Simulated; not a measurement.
# How long does CCSD(T) take for CH2GaSi?

CH2GaSi (SMILES [CH]1=[Si][GaH]1) has 5 atoms, and is taken here as neutral and with spin multiplicity 2. A run at the CCSD(T)/def2-SVP level (74 basis functions) needed 7.8 s, on 1 thread of an Arm Neoverse V2. Every run below took under a minute.

Neighbour distances include: Ga–Si 2.37 Å, Ga–C 1.94 Å, Si–C 1.75 Å, Ga–H 1.54 Å. Single points, run with an electronic-structure code. Settings: unrestricted. Each one ran with 1 thread of an Arm Neoverse V2.

| Method | Basis | Energy (hartree) | Correlation energy (hartree) | Dipole (D) | Wall time | Notes |
| --- | --- | --- | --- | --- | --- | --- |
| PBE0 | def2-TZVPD (152 functions) | −2253.15552 | – | 1.01 | 14 s | also forces |
| MP2 | def2-TZVPP (149 functions) | −2251.61187 | −0.47872 | – | 19 s | 15 frozen orbitals |
| CCSD(T) | def2-SVP (74 functions) | −2251.19342 | −0.45489 | – | 7.8 s | 15 frozen orbitals |

No ratio to PBE0/def2-TZVPD is drawn for MP2/def2-TZVPP or CCSD(T)/def2-SVP, since the runs differ in settings.

Another geometry was used too. Neighbour distances include: Ga–Si 2.89 Å, Ga–C 2.08 Å, Si–C 1.76 Å, Ga–H 1.84 Å. Single point, run with an electronic-structure code. Settings: def2-SVP (74 functions); unrestricted; no search from other starts. r²SCAN-D4 took 5.7 s on 1 thread of an Arm Neoverse V2. Result: energy −2253.10665 hartree.

The CCSD(T)/def2-SVP run was launched with `dft run input.yaml --threads 1 --pin off --max-ram 2610MiB --events-out events.jsonl --progress --plain --runs-dir runs`.

Times are wall-clock times, each measured once on a host shared with other jobs, which makes it rough. The program was a development build of December 2026, and later builds may differ in speed. Unless noted, its times include a search for a lower state from other starts. The results hold for the settings shown, and need not be converged.
